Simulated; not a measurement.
# Ta23AlO59 at 2 levels of theory: results, times and hardware

The system is a supercell of composition Ta23AlO59 with a charge of −1 per cell. A run at the r²SCAN level (83 atoms, 1×1×1 k mesh) needed 23 s, on one NVIDIA H100 GPU and 5 threads of an AMD EPYC 7R13 (Zen 3). Every run below took under a minute.

Cell: 83 atoms, edges of 13.272, 13.272 and 10.709 Å, angles of 90°, 90° and 50.9°, 17.63 Å³ per atom. Single points with forces, run with an electronic-structure code. Settings: spin-polarised; total moment held. Hardware for each run: one NVIDIA H100 GPU and 5 threads of an AMD EPYC 7R13 (Zen 3).

| Method | Basis | k mesh | Gap (eV) | Largest force (eV/Å) | Net moment (μB) | Wall time | Notes |
| --- | --- | --- | --- | --- | --- | --- | --- |
| PBEsol | PAW (an earlier set), 420 eV | 2×2×2 shifted | none | 0.124 | 1.00 | 39 s | started from an earlier run; also populations, field gradients and analysis of states |
| r²SCAN | PAW (an earlier set), 500 eV | 1×1×1 | 0.11 | 0.143 | 1.00 | 23 s |  |

No ratio is drawn from the two times, since the runs differ in settings. A busy host probably lengthened the run of r²SCAN.

Times are wall-clock times, each measured once on a shared host, where other jobs can slow it. Other jobs may have used the GPU too. The times of the program are those of a development build of December 2026. With spin, its times can include a search for a lower state. Gaps lie between the cell's highest filled and lowest empty level on the k mesh. Results belong to these settings; their convergence is not shown here.
